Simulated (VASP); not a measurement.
How long does r²SCAN take for Cs2TiO18I6?

The system is a periodic cell of composition Cs2TiO18I6. A run at the r²SCAN level (27 atoms, 3×3×3 k mesh) finished in 27 min in VASP, with 1 MPI rank on an Intel Xeon Platinum 8488C (Sapphire Rapids).

Cell: 27 atoms, space group R-3, edges of 7.776 Å, angles of 97.3°, 16.96 Å³ per atom. Single points with forces and stress, run with VASP 6.6.1. Settings: a 3×3×3 k mesh; no spin polarisation.

Method  Basis                             Gap (eV)  Pressure (GPa)  Largest force (eV/Å)  Wall time  Hardware                                                 Notes
LDA     PAW (Cs_sv, I, O, Ti_sv), 520 eV  2.76      −5.4            0.637                 8.8 min    1 MPI rank, Intel Xeon Platinum 8375C (Ice Lake)         also field gradients
PBE     PAW (Cs_sv, I, O, Ti_sv), 600 eV  2.81      1.5             0.112                 9.8 min    1 MPI rank, Intel Xeon
r²SCAN  PAW (Cs_sv, I, O, Ti_sv), 580 eV  3.10      −2.7            0.919                 27 min     1 MPI rank, Intel Xeon Platinum 8488C (Sapphire Rapids)  also field gradients

No ratio to PBE is drawn for r²SCAN, since the runs differ in hardware and settings. The time of r²SCAN includes a first step with PBE, which took 10 min.

Each step of the r²SCAN run was launched with:
    mpirun -np 1 vasp_std > vasp.out

Times are wall-clock times, each measured once on a shared host, where other jobs can slow it. Gaps are read on the k mesh, which can miss the band edges. Results belong to these settings; their convergence is not shown here.
